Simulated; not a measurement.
# How long does HSE06 take for In20As21H3?

The system is a slab of composition In20As21H3. A run at the HSE06-D3(BJ) level (44 atoms, 2×2×1 k mesh) needed 1.7 min, on one NVIDIA H100 GPU and 2 threads of an AMD EPYC 7R13 (Zen 3). Every run below took under five minutes.

Cell: 44 atoms, edges of 8.567, 12.116 and 24.067 Å, angles of 90°. Single points, computed with an electronic-structure code. Settings: a 2×2×1 k mesh; no spin polarisation.

| Method | Basis | Gap (eV) | Largest force (eV/Å) | Wall time | Hardware | Notes |
| --- | --- | --- | --- | --- | --- | --- |
| PBE | PAW, 420 eV | 0.30 | 1.243 | 22 s | 4 threads, AMD EPYC 9R45 (Zen 5) | also forces |
| PBEsol | PAW, 420 eV | 0.26 | 1.227 | 25 s | 4 threads, AMD EPYC 9R45 (Zen 5) | also forces |
| r²SCAN | PAW, 500 eV | 0.54 | 1.260 | 2.4 min | 4 threads, AMD EPYC 9R45 (Zen 5) | also forces |
| HSE06-D3(BJ) | PAW, 420 eV | 0.83 | – | 1.7 min | 1 × NVIDIA H100 + 2 threads, AMD EPYC 7R13 (Zen 3) |  |

No ratio to PBE is drawn for r²SCAN or HSE06-D3(BJ), since the runs differ in hardware or settings. From PBE to HSE06-D3(BJ) the gap goes from 0.30 to 0.83 eV. The forces show that the atoms are well away from equilibrium.

The r²SCAN run was launched with `dft run input.yaml --threads 4 --pin off --max-ram 8192MiB --backend cpu --events-out ev --progress --plain --runs-dir out`.

Each time is the wall time of a single run on a host shared with other jobs, which makes it rough. Other jobs may have used the GPU too. The program was a development build of December 2026, and later builds may differ in speed. Gaps lie between the cell's highest filled and lowest empty level on the k mesh. Results belong to these settings; their convergence is not shown here.
